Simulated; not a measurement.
# C2H10OSi2: results and run times by method

C2H10OSi2 (SMILES CC[SiH2]O[SiH3]) has 15 atoms, and is taken here as neutral and with spin multiplicity 1. A run at the CCSD(T)/def2-TZVPP level (317 basis functions) finished in 3.6 s, on one NVIDIA H100 GPU and 2 threads of an AMD EPYC 7R13 (Zen 3). Every run below took under ten seconds.

Neighbour distances include: Si–O 1.63 to 1.64 Å, Si–C 1.87 Å, C–C 1.53 Å, Si–H 1.48 to 1.49 Å. Single points, run with an electronic-structure code. Hardware for each run: one NVIDIA H100 GPU and 2 threads of an AMD EPYC 7R13 (Zen 3).

| Method | Basis | Energy (hartree) | Correlation energy (hartree) | HOMO–LUMO gap (eV) | Dipole (D) | Wall time | Notes |
| --- | --- | --- | --- | --- | --- | --- | --- |
| PBE-D4 | def2-TZVPP (317 functions) | −736.10540 | – | 6.03 | 1.06 | 2.6 s | also forces |
| r²SCAN-D4 | def2-TZVPP (317 functions) | −736.46857 | – | 6.74 | 1.07 | 3.5 s | also forces |
| PBE0-D4 | def2-TZVPP (317 functions) | −736.18675 | – | 8.24 | – | 2.8 s |  |
| ωB97M-V | def2-TZVPP (317 functions) | −736.48371 | – | 12.16 | 1.04 | 4.2 s | also forces |
| ωB97X-V | def2-TZVPP (317 functions) | −736.47324 | – | 12.62 | – | 4.7 s |  |
| B2PLYP | def2-TZVPP (317 functions) | −736.23973 | – | – | – | 2.6 s | 13 frozen orbitals |
| MP2 | def2-QZVPP (611 functions) | −735.40327 | −0.90049 | – | – | 4.4 s | 13 frozen orbitals |
| CCSD(T) | def2-TZVPP (317 functions) | −735.41127 | −0.93524 | – | – | 3.6 s | 13 frozen orbitals |

No ratio to PBE-D4/def2-TZVPP is drawn for the higher levels, because of different settings or a GPU on a shared host.

The CCSD(T)/def2-TZVPP run was launched with `dft run in.yaml --threads 2 --pin off --events-out ev --progress --plain --max-ram 22528MiB --backend cuda --devices 0, --max-vram 18GiB`.

Times are wall-clock times, each measured once on a shared host, where other jobs can slow it. Other jobs may have used the GPU too. The program was a development build of December 2026, and later builds may differ in speed. Unless noted, its times include a search for a lower state from other starts. The results hold for the settings shown, and need not be converged.
